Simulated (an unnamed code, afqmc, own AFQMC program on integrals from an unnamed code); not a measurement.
Timings for GeSiH2: PBE, CCSD(T) and more

GeSiH2 has 4 atoms, and is taken here with a charge of +1 and with spin multiplicity 2. A run at the CCSD(T)/def2-QZVPP level (219 basis functions) needed 5.5 s in the unnamed code, on one NVIDIA H100 GPU and 1 thread of an AMD EPYC 7R13 (Zen 3).

Neighbour distances: Ge–Si 2.17 Å, Ge–H 1.85 Å, Si–H 1.49 to 1.62 Å. Single points, computed with the unnamed code.

Method    Basis                       Energy (hartree)  Correlation energy (hartree)  Wall time  Hardware                                            Notes
PBE       cc-pVDZ (55 functions)      −2366.83603       –                             1.4 s      1 thread, AMD EPYC 7R13 (Zen 3)                     unrestricted
r²SCAN    cc-pVDZ (55 functions)      −2367.25495       –                             2.7 s      1 thread, AMD EPYC 7R13 (Zen 3)                     unrestricted
HF        cc-pVDZ (55 functions)      −2365.08629       –                             1.5 s      1 thread, AMD EPYC 7R13 (Zen 3)                     unrestricted
B3LYP     cc-pVDZ (55 functions)      −2367.36474       –                             1.8 s      1 thread, AMD EPYC 7R13 (Zen 3)                     unrestricted
PBE0      cc-pVDZ (55 functions)      −2366.91211       –                             1.8 s      1 thread, AMD EPYC 7R13 (Zen 3)                     unrestricted
ωB97M-V   cc-pVDZ (55 functions)      −2367.15574       –                             7.0 s      1 thread, AMD EPYC 7R13 (Zen 3)                     unrestricted
B2PLYP    cc-pVDZ (55 functions)      −2366.75097       –                             2.1 s      1 thread, AMD EPYC 7R13 (Zen 3)                     19 frozen orbitals; unrestricted
RPA@PBE   cc-pVDZ (55 functions)      −2365.36348       −0.30501                      1.8 s      1 thread, AMD EPYC 7R13 (Zen 3)                     19 frozen orbitals; unrestricted
CCSD(T)   cc-pVDZ (55 functions)      −2365.27479       −0.18850                      5.5 s      1 thread, AMD EPYC 7R13 (Zen 3)                     19 frozen orbitals; unrestricted; also forces
CCSD(T)   def2-QZVPP (219 functions)  −2365.41002       −0.23126                      5.5 s      1 × NVIDIA H100 + 1 thread, AMD EPYC 7R13 (Zen 3)   19 frozen orbitals; unrestricted
CCSDT(Q)  cc-pVDZ (55 functions)      −2365.27674       −0.19045                      14 s       1 thread, AMD EPYC 7R13 (Zen 3)                     19 frozen orbitals; unrestricted
CCSDTQ    cc-pVDZ (55 functions)      −2365.27675       −0.19305                      42 s       1 × NVIDIA H100 + 2 threads, AMD EPYC 7R13 (Zen 3)  19 frozen orbitals; restricted open-shell

No ratio to PBE/cc-pVDZ is drawn for the higher levels, because of different hardware or settings or searches for a lower state. CCSDT(Q)/cc-pVDZ lies 1.95 millihartree below CCSD(T)/cc-pVDZ.

The geometry is the same as above. Single point, computed with afqmc (an in-house AFQMC program). Settings: cc-pVDZ (55 functions); unrestricted; 9 correlated electrons; integrals made beforehand. AFQMC/HF (phaseless, with the HF trial state; statistical error 0.87 millihartree) result: energy −2365.27484 hartree.

The CCSD(T)/def2-QZVPP run was launched with:
    dft run in.yaml --threads 1 --pin off --events-out ev --progress --plain --max-ram 16896MiB --backend cuda --devices 0, --max-vram 18GiB

Times are wall-clock times, each measured once on a host shared with other jobs, which makes it rough. Other jobs may have used the GPU too. The unnamed code was a development build of December 2026, and later builds may differ in speed. Unless noted, its times include a search for a lower state from other starts. Results belong to these settings; their convergence is not shown here.
